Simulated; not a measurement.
# What PBE and MP2 cost for BeN

BeN has 2 atoms, and is taken here as neutral and with spin multiplicity 2. A run at the MP2/pcseg-2 level (45 basis functions) needed 0.75 s, on 1 thread of an Arm Neoverse V2. Every run below took under ten minutes.

Neighbour distances: Be–N 1.61 Å. The geometry need not be a minimum. Single points, run with an electronic-structure code.

| Method | Basis | Energy (hartree) | Correlation energy (hartree) | Wall time | Hardware | Notes |
| --- | --- | --- | --- | --- | --- | --- |
| BLYP | def2-QZVPP (93 functions) | −69.33489 | – | 9.0 s | 1 thread, Arm Neoverse V2 | unrestricted |
| PBE | def2-QZVPP (93 functions) | −69.24613 | – | 6.5 s | 1 thread, Arm Neoverse V2 | unrestricted |
| B97M-V | def2-QZVPP (93 functions) | −69.34803 | – | 22 s | 1 thread, Arm Neoverse V2 | unrestricted |
| r²SCAN | def2-QZVPP (93 functions) | −69.30566 | – | 16 s | 1 thread, Arm Neoverse V2 | unrestricted |
| HF | def2-QZVPP (93 functions) | −69.01099 | – | 3.0 s | 1 thread, Arm Neoverse V2 | unrestricted |
| B3LYP | def2-QZVPP (93 functions) | −69.35314 | – | 6.5 s | 1 thread, Arm Neoverse V2 | unrestricted |
| PBE0 | def2-QZVPP (93 functions) | −69.25473 | – | 4.8 s | 1 thread, Arm Neoverse V2 | unrestricted |
| ωB97M-V | def2-QZVPP (93 functions) | −69.31614 | – | 17 s | 1 thread, Arm Neoverse V2 | unrestricted |
| B2PLYP | def2-QZVPP (93 functions) | −69.28913 | – | 6.0 s | 1 thread, Arm Neoverse V2 | 2 frozen orbitals; unrestricted |
| MP2 | pcseg-2 (45 functions) | −69.17216 | −0.13977 | 0.75 s | 1 thread, Arm Neoverse V2 | 2 frozen orbitals; unrestricted; scalar-relativistic |
| RPA@PBE | cc-pVDZ (28 functions) | −69.21080 | −0.27259 | 3.9 s | 1 thread, Arm Neoverse V2 | 2 frozen orbitals; unrestricted |
| SC-NEVPT2(3,3) | cc-pVDZ (28 functions) | −69.09814 | – | 0.60 s | 1 thread, Arm Neoverse V1 | frozen core; restricted open-shell |
| CCSD | def2-mTZVP (30 functions) | −69.10162 | −0.19415 | 2.3 s | 1 thread, Arm Neoverse V2 | no frozen orbitals; restricted open-shell; no search from other starts |
| CCSDT(Q) | cc-pVDZ (28 functions) | −69.11887 | −0.23143 | 5.5 s | 1 thread, Arm Neoverse V2 | 2 frozen orbitals; restricted open-shell |
| full CI | cc-pVDZ (28 functions) | −69.12063 | – | 6.9 min | 1 thread, Arm Neoverse V2 | 2 frozen orbitals; restricted open-shell |

No ratio to PBE/def2-QZVPP is drawn for the higher levels, because of different hardware or settings or searches for a lower state. Some correlated runs don't start from the lowest Hartree–Fock determinant. ⟨S²⟩ of the unrestricted determinant reaches 1.76, against 0.75 for a pure spin state. The T1 diagnostic reaches 0.097, so coupled cluster is less dependable here than usual.

The MP2/pcseg-2 run was launched with `dft run in.yaml --threads 1 --pin off --events-out ev --progress --plain --max-ram 2393MiB`.

Each time is the wall time of a single run on a shared host, where other jobs can slow it. The times of the program are those of a development build of December 2026. Unless noted, its times include a search for a lower state from other starts. The results hold for the settings shown, and need not be converged.
